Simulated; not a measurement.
How long does HSE06 take for Al36GeN34?

The system is a supercell of composition Al36GeN34 with a charge of +2 per cell. A run at the HSE06 level (71 atoms, 1×1×1 shifted k mesh) finished in 93 s, on 8 threads of an Arm Neoverse V2, building on an earlier run. Every run below took under five minutes.

Cell: 71 atoms, edges of 9.389, 9.389 and 10.035 Å, angles of 90°, 90° and 120°, 10.79 Å³ per atom. Single points with forces, computed with an electronic-structure code. Settings: no spin polarisation. Each run used 8 threads of an Arm Neoverse V2.

Method  Basis                         k mesh         Gap (eV)  Largest force (eV/Å)  Wall time  Notes
PBE     PAW (an earlier set), 420 eV  2×2×2 shifted  0.15      0.130                 24 s       started from an earlier run; also populations and analysis of states
r²SCAN  PAW (an earlier set), 500 eV  1×1×1 shifted  0.60      0.244                 11 s
HSE06   PAW (an earlier set), 420 eV  1×1×1 shifted  1.19      0.308                 93 s       started from an earlier run; also populations and analysis of states

No ratio to PBE is drawn for r²SCAN or HSE06, since the runs differ in settings.

The HSE06 run was launched with:
    dft run input.yaml --threads 8 --pin off --max-ram 19783MiB --backend cpu --events-out ev --progress --plain --runs-dir out

Times are wall-clock times, each measured once on a host shared with other jobs, which makes it rough. The times of the program are those of a development build of December 2026. Gaps lie between the cell's highest filled and lowest empty level on the k mesh. The 1×1×1 mesh is coarse, and a denser one would cost more. The results hold for the settings shown, and need not be converged.
